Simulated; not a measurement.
The cost of calculations on Au4Ag2

Au4Ag2 has 6 atoms, and is taken here with a charge of +1 and with spin multiplicity 2. A run at the RPA@PBE/def2-TZVP level (240 basis functions) finished in 33 s, on 4 threads of an Arm Neoverse V2, building on an earlier run. Every run below took under a minute.

Neighbour distances: Au–Au 2.63 to 2.74 Å, Au–Ag 2.69 to 2.79 Å, Ag–Ag 2.84 Å. Single points, run with an electronic-structure code. Settings: def2-TZVP (240 functions); unrestricted; no search from other starts; core potential; started from an earlier run. Each one ran with 4 threads of an Arm Neoverse V2.

Method      Energy (hartree)  Correlation energy (hartree)  Wall time  Notes
BLYP-D4     −836.75776        –                             12 s
PBE-D4      −837.06633        –                             11 s       also forces
r²SCAN-D4   −837.19600        –                             22 s
PBE0-D4     −836.82965        –                             19 s
r²SCANh-D4  −837.06028        –                             32 s
MP2         −834.01395        −2.69630                      22 s       no frozen orbitals
RPA@PBE     −834.57706        −3.41050                      33 s       no frozen orbitals

No ratio to PBE-D4 is drawn for the higher levels, since the runs differ in settings.

The RPA@PBE run was launched with:
    dft run in.yaml --threads 4 --pin off --events-out ev --progress --plain --max-ram 4787MiB

Each time is the wall time of a single run on a host shared with other jobs, which makes it rough. The program was a development build of December 2026, and later builds may differ in speed. The results hold for the settings shown, and need not be converged.
